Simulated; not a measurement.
# How long does PBE0 take for C11H20AlN?

C11H20AlN has 33 atoms, and is taken here with a charge of +1 and with spin multiplicity 2. A run at the PBE0-D4/def2-SVP level (286 basis functions) took 55 s, on 4 threads of an Arm Neoverse V2.

Neighbour distances include: Al–N 2.07 Å, Al–C 2.01 Å, C–N 1.35 Å, C–C 1.40 to 1.54 Å. Single points, computed with an electronic-structure code. Settings: def2-SVP (286 functions); unrestricted; no search from other starts. Hardware for each run: 4 threads of an Arm Neoverse V2.

| Method | Energy (hartree) | Wall time | Notes |
| --- | --- | --- | --- |
| PBE-D4 | −726.95840 | 12 s | started from an earlier run |
| PBE0-D4 | −727.04202 | 55 s |  |

No ratio is drawn from the two times, since the runs differ in settings.

The PBE0-D4 run was launched with `dft run in.yaml --threads 4 --pin off --events-out ev --progress --plain --max-ram 6963MiB`.

Times are wall-clock times, each measured once on a shared host, where other jobs can slow it. The program was a development build of December 2026, and later builds may differ in speed. Results belong to these settings; their convergence is not shown here.
